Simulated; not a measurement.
# Timings for C9H6: r²SCAN, CCSD(T) and more

C9H6 (SMILES C#CC1c2ccccc21) has 15 atoms, and is taken here as neutral and with spin multiplicity 1. A run at the CCSD(T)/def2-SVP level (156 basis functions) finished in 53 s, on 4 threads of an Arm Neoverse V1.

Neighbour distances: C–C 1.21 to 1.51 Å, C–H 1.07 to 1.10 Å. Single points, run with an electronic-structure code. Hardware for each run: 4 threads of an Arm Neoverse V1.
- MP2 (def2-TZVPP, 363 functions; 9 frozen orbitals): 14 s; energy −345.64770 hartree, correlation energy −1.39737 hartree
- CCSD(T) (def2-SVP, 156 functions; 9 frozen orbitals): 53 s; energy −345.13438 hartree, correlation energy −1.25761 hartree

No cost ratio is given, since the runs differ in settings.

Another geometry was used too. Neighbour distances: C–C 1.20 to 1.50 Å, C–H 1.05 to 1.09 Å. Single point, computed with an electronic-structure code. Settings: def2-SVP (156 functions); no search from other starts. r²SCAN-D4 took 2.4 s on 4 threads of an Arm Neoverse V1. Result: energy −345.93714 hartree.

The CCSD(T)/def2-SVP run was launched with `dft run input.yaml --threads 4 --pin off --max-ram 7830MiB --events-out events.jsonl --progress --plain --runs-dir runs`.

Each time is the wall time of a single run on a shared host, where other jobs can slow it. The times of the program are those of a development build of December 2026. Unless noted, its times include a search for a lower state from other starts. The results hold for the settings shown, and need not be converged.
